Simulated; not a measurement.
Timings for C3H6F2O2: r²SCAN, CCSD(T) and more

C3H6F2O2 (SMILES OCC(O)C(F)F) has 13 atoms, and is taken here as neutral and with spin multiplicity 1. A run at the CCSD(T)/def2-SVP level (128 basis functions) finished in 43 s, on 2 threads of an Intel Xeon Platinum 8259CL (Cascade Lake). Every run below took under a minute.

Neighbour distances include: C–F 1.35 to 1.36 Å, C–O 1.40 Å, C–C 1.52 Å, O–H 0.96 to 0.97 Å. Single points, computed with an electronic-structure code. Each run used 2 threads of an Intel Xeon Platinum 8259CL (Cascade Lake).

Method   Basis                       Energy (hartree)  Correlation energy (hartree)  Wall time  Notes
MP2      def2-TZVPP (301 functions)  −467.37378        −1.47994                      21 s       7 frozen orbitals
CCSD(T)  def2-SVP (128 functions)    −466.55161        −1.22360                      43 s       7 frozen orbitals

No ratio is drawn from the two times, since the runs differ in settings.

Another geometry was used too. Neighbour distances include: C–F 1.35 to 1.36 Å, C–O 1.40 to 1.41 Å, C–C 1.53 to 1.54 Å, O–H 0.96 to 0.97 Å. Single point, computed with an electronic-structure code. Settings: def2-SVP (128 functions); no search from other starts. r²SCAN-D4 took 2.6 s on 2 threads of an Intel Xeon Platinum 8259CL (Cascade Lake). Result: energy −467.46429 hartree.

The CCSD(T)/def2-SVP run was launched with:
    dft run input.yaml --threads 2 --pin off --max-ram 4350MiB --events-out events.jsonl --progress --plain --runs-dir runs

Each time is the wall time of a single run on a shared host, where other jobs can slow it. The times of the program are those of a development build of December 2026. Unless noted, its times include a search for a lower state from other starts. Results belong to these settings; their convergence is not shown here.
